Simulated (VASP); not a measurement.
# How long does r²SCAN take for TiGaF3?

The system is a crystal of composition TiGaF3. A run at the r²SCAN level (10 atoms, 4×4×4 k mesh) took 13 min in VASP, with 1 MPI rank on an AMD EPYC (Zen 5).

Cell: 10 atoms, space group R-3, edges of 5.544, 5.544 and 5.992 Å, angles of 62.4°, 117.6° and 120°, 13.48 Å³ per atom. Single points with forces and stress, run with VASP 6.6.1. Settings: a 4×4×4 k mesh; no spin polarisation. Each run used 1 MPI rank on an AMD EPYC (Zen 5).

| Method | Basis | Gap (eV) | Pressure (GPa) | Largest force (eV/Å) | Wall time |
| --- | --- | --- | --- | --- | --- |
| revPBE | PAW (F, Ga_d, Ti_sv), 600 eV | none | 16.3 | 0.562 | 2.5 min |
| r²SCAN | PAW (F, Ga_d, Ti_sv), 660 eV | none | 10.7 | 0.602 | 13 min |

No ratio is drawn from the two times, since the runs differ in settings. The forces show that the atoms are well away from equilibrium. The time of r²SCAN includes a first step with PBE, which took 2.7 min.

Each step of the r²SCAN run was launched with `mpirun -np 1 vasp_std > vasp.out`.

Each time is the wall time of a single run on a host shared with other jobs, which makes it rough. Results belong to these settings; their convergence is not shown here.
